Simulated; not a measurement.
# The cost of calculations on CH7GeOSi

CH7GeOSi (SMILES C.[H][Ge]([H])=[Si]=[OH+]) has 11 atoms, and is taken here with a charge of +1 and with spin multiplicity 1. A run at the r²SCAN-D4/def2-SVP level (113 basis functions) needed 2.8 s, on 2 threads of an Intel Xeon Platinum 8259CL (Cascade Lake). Every run below took under ten seconds.

Neighbour distances include: Ge–Si 2.55 Å, Si–O 1.58 Å, Ge–H 1.58 to 1.59 Å, O–H 0.96 Å. No bond of normal length joins CH4 and GeSiH3O, which come within 2.62 Å. Single points, computed with an electronic-structure code. Each one ran with 2 threads of an Intel Xeon Platinum 8259CL (Cascade Lake).
- r²SCAN-D4 (def2-SVP, 113 functions; no search from other starts): 2.8 s; energy −2483.18390 hartree, HOMO–LUMO gap 2.36 eV
- HF (STO-3G, 44 functions): 0.40 s; energy −2452.44604 hartree

No cost ratio is given, since the runs differ in settings.

The r²SCAN-D4/def2-SVP run was launched with `dft run input.yaml --threads 2 --pin off --max-ram 4350MiB --events-out events.jsonl --progress --plain --runs-dir runs`.

Each time is the wall time of a single run on a shared host, where other jobs can slow it. The program was a development build of December 2026, and later builds may differ in speed. Unless noted, its times include a search for a lower state from other starts. Results belong to these settings; their convergence is not shown here.
